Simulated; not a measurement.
# C4H7Al at 8 levels of theory: results, times and hardware

C4H7Al (SMILES CC1=[C]([AlH2])C1) has 12 atoms, and is taken here as neutral and with spin multiplicity 1. A run at the CCSD(T)/def2-TZVPP level (264 basis functions) took 1.8 min, on 4 threads of an Arm Neoverse V2. Every run below took under five minutes.

Neighbour distances: Al–C 1.91 Å, C–C 1.31 to 1.54 Å, Al–H 1.58 to 1.59 Å, C–H 1.09 Å. Single points, run with an electronic-structure code. Hardware for each run: 4 threads of an Arm Neoverse V2.

| Method | Basis | Energy (hartree) | Correlation energy (hartree) | HOMO–LUMO gap (eV) | Dipole (D) | Wall time | Notes |
| --- | --- | --- | --- | --- | --- | --- | --- |
| PBE-D4 | def2-TZVPP (264 functions) | −398.69081 | – | 3.43 | 1.69 | 2.1 s | also forces |
| r²SCAN-D4 | def2-TZVPP (264 functions) | −398.91321 | – | 3.84 | 1.72 | 4.1 s | also forces |
| PBE0-D4 | def2-TZVPP (264 functions) | −398.73475 | – | 5.27 | – | 2.4 s |  |
| ωB97M-V | def2-TZVPP (264 functions) | −398.93889 | – | 9.10 | 1.48 | 9.5 s | also forces |
| ωB97X-V | def2-TZVPP (264 functions) | −398.95333 | – | 9.43 | – | 6.5 s |  |
| B2PLYP | def2-TZVPP (264 functions) | −398.77284 | – | – | – | 4.5 s | 9 frozen orbitals |
| MP2 | def2-QZVPP (508 functions) | −398.23135 | −0.77830 | – | – | 19 s | 9 frozen orbitals |
| CCSD(T) | def2-TZVPP (264 functions) | −398.24781 | −0.80865 | – | – | 1.8 min | 9 frozen orbitals |

At the same numerical settings on the same kind of machine, r²SCAN-D4/def2-TZVPP took about 1.9 times as long as PBE-D4/def2-TZVPP, and ωB97M-V/def2-TZVPP about 4.4 times. No ratio to PBE-D4/def2-TZVPP is drawn for the other higher levels, since the runs differ in settings.

The CCSD(T)/def2-TZVPP run was launched with `dft run in.yaml --threads 4 --pin off --events-out ev --progress --plain --max-ram 10444MiB`.

Times are wall-clock times, each measured once on a host shared with other jobs, which makes it rough. The program was a development build of December 2026, and later builds may differ in speed. Unless noted, its times include a search for a lower state from other starts. Results belong to these settings; their convergence is not shown here.
